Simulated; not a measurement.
# C4H5NO2S: results and run times by method

C4H5NO2S (SMILES NC(O)=C1SCC1=O) has 13 atoms, and is taken here as neutral and with spin multiplicity 1. A run at the CCSD(T)/def2-SVP level (141 basis functions) finished in 81 s, on 2 threads of an Arm Neoverse V1.

Neighbour distances include: C–S 1.80 to 1.88 Å, C–O 1.24 to 1.33 Å, C–N 1.35 Å, C–C 1.38 to 1.53 Å. Single points, run with an electronic-structure code. Each run used 2 threads of an Arm Neoverse V1.

| Method | Basis | Energy (hartree) | Correlation energy (hartree) | Wall time | Notes |
| --- | --- | --- | --- | --- | --- |
| MP2 | def2-TZVPP (329 functions) | −757.69308 | −1.47846 | 21 s | 12 frozen orbitals |
| CCSD(T) | def2-SVP (141 functions) | −756.92289 | −1.26780 | 81 s | 12 frozen orbitals |

No cost ratio is given, since the runs differ in settings.

Another geometry was used too. Neighbour distances include: C–S 1.78 to 1.84 Å, C–O 1.21 to 1.34 Å, C–N 1.36 Å, C–C 1.36 to 1.52 Å. Single point, run with an electronic-structure code. Settings: def2-SVP (141 functions); no search from other starts. r²SCAN-D4 took 4.2 s on 2 threads of an Arm Neoverse V1. Result: energy −758.19113 hartree, HOMO–LUMO gap 2.89 eV.

The CCSD(T)/def2-SVP run was launched with `dft run input.yaml --threads 2 --pin off --max-ram 5220MiB --events-out events.jsonl --progress --plain --runs-dir runs`.

Each time is the wall time of a single run on a shared host, where other jobs can slow it. The times of the program are those of a development build of December 2026. Unless noted, its times include a search for a lower state from other starts. The results hold for the settings shown, and need not be converged.
